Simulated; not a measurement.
# The cost of calculations on SnSiH5OF

SnSiH5OF (SMILES F[SiH2][O][SnH3]) has 9 atoms, and is taken here as neutral and with spin multiplicity 1. A run at the CCSD(T)/def2-SVP level (97 basis functions) took 8.4 s, on 1 thread of an Intel Xeon 6975P-C (Granite Rapids).

Neighbour distances include: Sn–O 2.01 Å, Si–F 1.64 Å, Si–O 1.63 Å, Sn–H 1.71 Å. Single points, computed with an electronic-structure code. Settings: core potential. Each run used 1 thread of an Intel Xeon 6975P-C (Granite Rapids).
- PBE0 (def2-TZVPD, 224 functions; also forces): 8.1 s; energy −681.76132 hartree, HOMO–LUMO gap 7.54 eV, dipole 1.90 D
- MP2 (def2-TZVPP, 224 functions; 11 frozen orbitals): 5.4 s; energy −680.64842 hartree, correlation energy −0.94284 hartree
- CCSD(T) (def2-SVP, 97 functions; 11 frozen orbitals): 8.4 s; energy −679.99244 hartree, correlation energy −0.63714 hartree

No ratio to PBE0/def2-TZVPD is drawn for MP2/def2-TZVPP or CCSD(T)/def2-SVP, since the runs differ in settings.

Another geometry was used too. Neighbour distances include: Sn–O 1.95 Å, Si–F 1.61 Å, Si–O 1.60 Å, Sn–H 1.66 Å. Single point, computed with an electronic-structure code. Settings: def2-SVP (97 functions); no search from other starts; core potential. r²SCAN-D4 took 1.4 s on 1 thread of an Intel Xeon 6975P-C (Granite Rapids). Result: energy −681.68115 hartree, HOMO–LUMO gap 6.28 eV.

The CCSD(T)/def2-SVP run was launched with `dft run input.yaml --threads 1 --pin off --max-ram 2610MiB --events-out events.jsonl --progress --plain --runs-dir runs`.

Times are wall-clock times, each measured once on a host shared with other jobs, which makes it rough. The program was a development build of December 2026, and later builds may differ in speed. Unless noted, its times include a search for a lower state from other starts. The results hold for the settings shown, and need not be converged.
